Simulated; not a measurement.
# The cost of calculations on CuGaNH4S

CuGaNH4S has 8 atoms, and is taken here with a charge of +1 and with spin multiplicity 1. A run at the CCSD(T)/def2-SVP level (115 basis functions) finished in 18 s, on 2 threads of an Intel Xeon Platinum 8488C (Sapphire Rapids).

Neighbour distances include: Cu–Ga 2.61 Å, Ga–S 2.08 Å, Cu–S 2.16 Å, Cu–N 1.94 Å. Single points, computed with an electronic-structure code. Each one ran with 2 threads of an Intel Xeon Platinum 8488C (Sapphire Rapids).
- PBE0 (def2-TZVPD, 221 functions; also forces): 8.7 s; energy −4019.93686 hartree, HOMO–LUMO gap 5.22 eV
- MP2 (def2-TZVPP, 241 functions; 20 frozen orbitals): 6.9 s; energy −4017.90676 hartree, correlation energy −1.50355 hartree
- CCSD(T) (def2-SVP, 115 functions; 20 frozen orbitals): 18 s; energy −4016.65996 hartree, correlation energy −0.93575 hartree

No ratio to PBE0/def2-TZVPD is drawn for MP2/def2-TZVPP or CCSD(T)/def2-SVP, since the runs differ in settings.

The CCSD(T)/def2-SVP run was launched with `dft run input.yaml --threads 2 --pin off --max-ram 4350MiB --events-out events.jsonl --progress --plain --runs-dir runs`.

Times are wall-clock times, each measured once on a host shared with other jobs, which makes it rough. The program was a development build of December 2026, and later builds may differ in speed. Unless noted, its times include a search for a lower state from other starts. The results hold for the settings shown, and need not be converged.
